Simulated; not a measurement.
# The cost of calculations on Al2O

Al2O has 3 atoms, and is taken here with a charge of +1 and with spin multiplicity 4, which need not be its ground state. A run at the CCSDT(Q)/cc-pVTZ level (98 basis functions) took 43 s, on one NVIDIA H100 GPU and 2 threads of an AMD EPYC 7R13 (Zen 3).

Neighbour distances: Al–Al 2.55 Å, Al–O 1.61 Å. Single points, run with an electronic-structure code.

| Method | Basis | Energy (hartree) | Correlation energy (hartree) | Wall time | Hardware | Notes |
| --- | --- | --- | --- | --- | --- | --- |
| PBE | cc-pVTZ (98 functions) | −559.36647 | – | 9.0 s | 1 × NVIDIA H100 + 2 threads, AMD EPYC 7R13 (Zen 3) | unrestricted |
| r²SCAN | cc-pVTZ (98 functions) | −559.63091 | – | 18 s | 1 × NVIDIA H100 + 2 threads, AMD EPYC 7R13 (Zen 3) | unrestricted |
| HF | cc-pVTZ (98 functions) | −558.42339 | – | 15 s | 1 thread, AMD EPYC 7R13 (Zen 3) | unrestricted |
| B3LYP | cc-pVTZ (98 functions) | −559.75450 | – | 22 s | 1 × NVIDIA H100 + 2 threads, AMD EPYC 7R13 (Zen 3) | unrestricted |
| HSE06 | cc-pVTZ (98 functions) | −559.39725 | – | 25 s | 1 × NVIDIA H100 + 2 threads, AMD EPYC 7R13 (Zen 3) | unrestricted |
| PBE0 | cc-pVTZ (98 functions) | −559.41200 | – | 22 s | 1 × NVIDIA H100 + 2 threads, AMD EPYC 7R13 (Zen 3) | unrestricted |
| B2PLYP | cc-pVTZ (98 functions) | −559.43911 | – | 25 s | 1 × NVIDIA H100 + 2 threads, AMD EPYC 7R13 (Zen 3) | 11 frozen orbitals; unrestricted |
| MP2 | cc-pVDZ (50 functions) | −558.56769 | −0.20325 | 6.0 s | 1 thread, Arm Neoverse V1 | 11 frozen orbitals; restricted open-shell; also forces |
| RPA@PBE | cc-pVTZ (98 functions) | −558.88025 | −0.49108 | 37 s | 1 × NVIDIA H100 + 2 threads, AMD EPYC 7R13 (Zen 3) | 11 frozen orbitals; unrestricted |
| FIC-NEVPT4(SD)(5,8) | STO-3G (23 functions) | −551.67540 | – | 4.6 s | 1 thread, Arm Neoverse V1 | frozen core; restricted open-shell |
| CCSD(T) | cc-pVTZ (98 functions) | −558.71675 | −0.29334 | 65 s | 1 × NVIDIA H100 + 2 threads, AMD EPYC 7R13 (Zen 3) | 11 frozen orbitals; unrestricted |
| CCSD(T) | def2-QZVPP (197 functions) | −558.75104 | −0.31296 | 2.7 min | 4 threads, Arm Neoverse V2 | 11 frozen orbitals; unrestricted |
| CCSDT(Q) | cc-pVTZ (98 functions) | −558.71914 | −0.29573 | 43 s | 1 × NVIDIA H100 + 2 threads, AMD EPYC 7R13 (Zen 3) | 11 frozen orbitals; unrestricted |

No ratio to PBE/cc-pVTZ is drawn for the higher levels, because of different hardware or settings or searches for a lower state. CCSDT(Q)/cc-pVTZ lies 2.39 millihartree below CCSD(T)/cc-pVTZ.

The CCSDT(Q)/cc-pVTZ run was launched with `dft run in.yaml --threads 2 --pin off --events-out ev --progress --plain --max-ram 24576MiB --backend cuda --devices 0, --max-vram 18GiB`.

Times are wall-clock times, each measured once on a host shared with other jobs, which makes it rough. Other jobs may have used the GPU too. The times of the program are those of a development build of December 2026. Unless noted, its times include a search for a lower state from other starts. The results hold for the settings shown, and need not be converged.
